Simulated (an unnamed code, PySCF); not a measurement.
# The cost of calculations on C5H11Al

C5H11Al (SMILES C[CH]1CC[CH2][AlH]1) has 17 atoms, and is taken here as neutral and with spin multiplicity 1. A run at the CCSD(T)/def2-SVP level (143 basis functions) finished in 23 s in the unnamed code, on 4 threads of an Arm Neoverse V1.

Neighbour distances: Al–C 1.97 to 1.98 Å, C–C 1.53 to 1.55 Å, Al–H 1.59 Å, C–H 1.10 to 1.11 Å. Single points, computed with the unnamed code. Each one ran with 4 threads of an Arm Neoverse V1.
- MP2 (def2-TZVPP, 351 functions; 10 frozen orbitals): 9.6 s; energy −438.66780 hartree, correlation energy −0.94810 hartree
- CCSD(T) (def2-SVP, 143 functions; 10 frozen orbitals): 23 s; energy −438.30490 hartree, correlation energy −0.87768 hartree

No cost ratio is given, since the runs differ in settings.

Another geometry was used too. Neighbour distances: Al–C 2.00 to 2.01 Å, C–C 1.53 to 1.55 Å, Al–H 1.54 Å, C–H 1.09 to 1.10 Å. TDDFT calculation with polarisability, run with PySCF 2.14.0 (with in-house routines). Settings: def2-SVPD (212 functions); density fitting; B3LYP (8 singlets and 3 triplets). Result: lowest singlet excitation 4.12 eV, HOMO–LUMO gap 5.23 eV.

Another geometry was used too. Neighbour distances: Al–C 2.00 to 2.02 Å, C–C 1.54 to 1.55 Å, Al–H 1.54 Å, C–H 1.09 to 1.10 Å. Single point, run with the unnamed code. Settings: def2-SVP (143 functions); no search from other starts. r²SCAN-D4 took 2.6 s on 4 threads of an Arm Neoverse V1. Result: energy −439.19148 hartree.

The CCSD(T)/def2-SVP run was launched with `dft run input.yaml --threads 4 --pin off --max-ram 7830MiB --events-out events.jsonl --progress --plain --runs-dir runs`.

Each time is the wall time of a single run on a host shared with other jobs, which makes it rough. The times of the unnamed code are those of a development build of December 2026. Unless noted, its times include a search for a lower state from other starts. Results belong to these settings; their convergence is not shown here.
